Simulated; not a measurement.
# Hf16O31Cl at 2 levels of theory: results, times and hardware

The system is a supercell of composition Hf16O31Cl with a charge of +1 per cell. A run at the HSE06 level (48 atoms, 1×1×1 shifted k mesh) took 24 s, on one NVIDIA H100 GPU and 4 threads of an AMD EPYC 7R13 (Zen 3). Every run below took under a minute.

Cell: 48 atoms, edges of 10.192, 10.353 and 5.271 Å, angles of 90°, 99.6° and 90°, 11.42 Å³ per atom. Single points with forces, populations and analysis of states, computed with an electronic-structure code. Settings: a 1×1×1 shifted k mesh; no spin polarisation; symmetry off. Each one ran with one NVIDIA H100 GPU and 4 threads of an AMD EPYC 7R13 (Zen 3).

| Method | Basis | Gap (eV) | Largest force (eV/Å) | Wall time |
| --- | --- | --- | --- | --- |
| r²SCAN | PAW, 500 eV | 4.93 | 0.121 | 4.5 s |
| HSE06 | PAW, 420 eV | 6.06 | 0.195 | 24 s |

No ratio is drawn from the two times, since the runs differ in settings.

The HSE06 run was launched with `dft run in.yaml --threads 4 --pin off --max-ram 42750MiB --runs-dir r --events-out ev --progress --plain --backend cuda --devices 0, --max-vram 37GiB`.

Times are wall-clock times, each measured once on a shared host, where other jobs can slow it. Other jobs may have used the GPU too. The program was a development build of December 2026, and later builds may differ in speed. Gaps lie between the cell's highest filled and lowest empty level on the k mesh. The 1×1×1 mesh is coarse, and a denser one would cost more. Results belong to these settings; their convergence is not shown here.
